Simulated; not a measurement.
# How long does HSE06 take for CdGeP2?

The system is a crystal of composition CdGeP2. A run at the HSE06 level (4 atoms, 6×6×4 k mesh) needed 8.5 min, on 2 threads of an Intel Xeon at 2.5 GHz (Skylake/Cascade Lake). Every run below took under ten minutes.

Cell: 4 atoms, space group P3m1, edges of 3.990, 3.990 and 6.681 Å, angles of 90°, 90° and 120°, 23.03 Å³ per atom. Single points with forces and stress, computed with an electronic-structure code. Settings: no spin polarisation.

| Method | Basis | k mesh | Gap (eV) | Pressure (GPa) | Largest force (eV/Å) | Wall time | Hardware | Notes |
| --- | --- | --- | --- | --- | --- | --- | --- | --- |
| PBE | PAW, 420 eV | 12×12×4 | none | 1.9 | 0.177 | 27 s | 2 threads, Intel Xeon at 2.5 GHz (Skylake/Cascade Lake) | also bands on a path and fields on a grid |
| r²SCAN | PAW, 500 eV | 6×6×4 | none | 0.0 | 0.001 | 7.7 s | 2 threads, Arm Neoverse V2 |  |
| HSE06 | PAW, 420 eV | 6×6×4 | none | 0.1 | 0.240 | 8.5 min | 2 threads, Intel Xeon at 2.5 GHz (Skylake/Cascade Lake) | also bands on a path |
| PBE0 | PAW, 420 eV | 6×6×4 | none | −0.1 | 0.273 | 5.7 min | 2 threads, Intel Xeon at 2.5 GHz (Skylake/Cascade Lake) |  |

No ratio to PBE is drawn for r²SCAN, HSE06 or PBE0, since the runs differ in hardware or settings.

The starting cell is the same as above. Relaxation of cell and atoms, computed with an electronic-structure code. Settings: plane waves to 420 eV with PAW; a 6×6×2 k mesh; no spin polarisation. HSE06 took 9.8 min on 2 threads of an Intel Xeon at 2.5 GHz (Skylake/Cascade Lake). Result: relaxed volume 23.14 Å³/atom, no gap.

Starting cell: 4 atoms, space group P3m1, edges of 4.045, 4.045 and 6.712 Å, angles of 90°, 90° and 120°, 23.77 Å³ per atom. Relaxations of cell and atoms, run with an electronic-structure code. Settings: a 6×6×4 k mesh; no spin polarisation. Each one ran with 2 threads of an Intel Xeon at 2.5 GHz (Skylake/Cascade Lake).

| Method | Basis | Relaxed volume (Å³/atom) | Gap (eV) | Wall time | Notes |
| --- | --- | --- | --- | --- | --- |
| LDA | PAW, 420 eV | 21.93 | none | 39 s |  |
| r²SCAN | PAW, 500 eV | 23.03 | none | 1.8 min | also fields on a grid |

No ratio is drawn from the two times, since the runs differ in settings.

The HSE06 (single point) run was launched with `dft run input.yaml --threads 2 --pin off --max-ram 2211MiB --backend cpu --events-out ev --progress --plain --runs-dir out`.

Times are wall-clock times, each measured once on a host shared with other jobs, which makes it rough. The times of the program are those of a development build of December 2026. The 6×6×2 mesh is coarse, and a denser one would cost more. The results hold for the settings shown, and need not be converged.
